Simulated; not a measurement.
# Ga64As63Se: results and run times by method

The system is a supercell of composition Ga64As63Se with a charge of +1 per cell. A run at the HSE06 level (128 atoms, 1×1×1 shifted k mesh) needed 4.3 min, on one NVIDIA GB200 GPU and 8 threads of an Arm Neoverse V2. Every run below took under five minutes.

Cell: 128 atoms, edges of 16.009 Å, angles of 60°, 22.67 Å³ per atom. Single points with forces, populations and analysis of states, run with an electronic-structure code. Settings: a 1×1×1 shifted k mesh; no spin polarisation; symmetry off. Each one ran with one NVIDIA GB200 GPU and 8 threads of an Arm Neoverse V2.

| Method | Basis | Gap (eV) | Largest force (eV/Å) | Wall time |
| --- | --- | --- | --- | --- |
| r²SCAN | PAW, 500 eV | 1.42 | 0.070 | 16 s |
| HSE06 | PAW, 420 eV | – | 0.045 | 4.3 min |

No cost ratio is given, since the runs differ in settings. At one k point in this cell, the results of HSE06 may be off.

The HSE06 run was launched with `dft run in.yaml --threads 8 --pin off --max-ram 118750MiB --runs-dir r --events-out ev --progress --plain --backend cuda --devices 0, --max-vram 170GiB`.

Times are wall-clock times, each measured once on a shared host, where other jobs can slow it. Other jobs may have used the GPU too. The program was a development build of December 2026, and later builds may differ in speed. Gaps lie between the cell's highest filled and lowest empty level on the k mesh. Results belong to these settings; their convergence is not shown here.
